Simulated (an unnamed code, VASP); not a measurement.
# What HSE06 cost for Cd49Se47

The system is a supercell of composition Cd49Se47 with a charge of −2 per cell. A run at the HSE06 level (96 atoms, 1×1×1 shifted k mesh) finished in 3.2 min in the unnamed code, on one NVIDIA GB200 GPU and 8 threads of an Arm Neoverse V2.

Cell: 96 atoms, edges of 12.907, 14.903 and 14.042 Å, angles of 90°, 28.13 Å³ per atom. Single point with forces, populations and analysis of states, run with the unnamed code. Settings: plane waves to 420 eV with PAW; a 1×1×1 shifted k mesh; no spin polarisation; symmetry off. HSE06 took 3.2 min on one NVIDIA GB200 GPU and 8 threads of an Arm Neoverse V2. Result: largest force 0.168 eV/Å.

At one k point in this cell, the results of HSE06 may be off.

The cell is the same as above. Single point with forces and stress, run with VASP 6.6.1. Settings: plane waves to 400 eV with PAW (Cd, Se); a 1×1×1 shifted k mesh; no spin polarisation; symmetry off. PBEsol result: largest force 0.032 eV/Å.

The HSE06 run was launched with `dft run in.yaml --threads 8 --pin off --max-ram 118750MiB --runs-dir r --events-out ev --progress --plain --backend cuda --devices 0, --max-vram 170GiB`.

Times are wall-clock times, each measured once on a host shared with other jobs, which makes it rough. Other jobs may have used the GPU too. The times of the unnamed code are those of a development build of December 2026. Results belong to these settings; their convergence is not shown here.
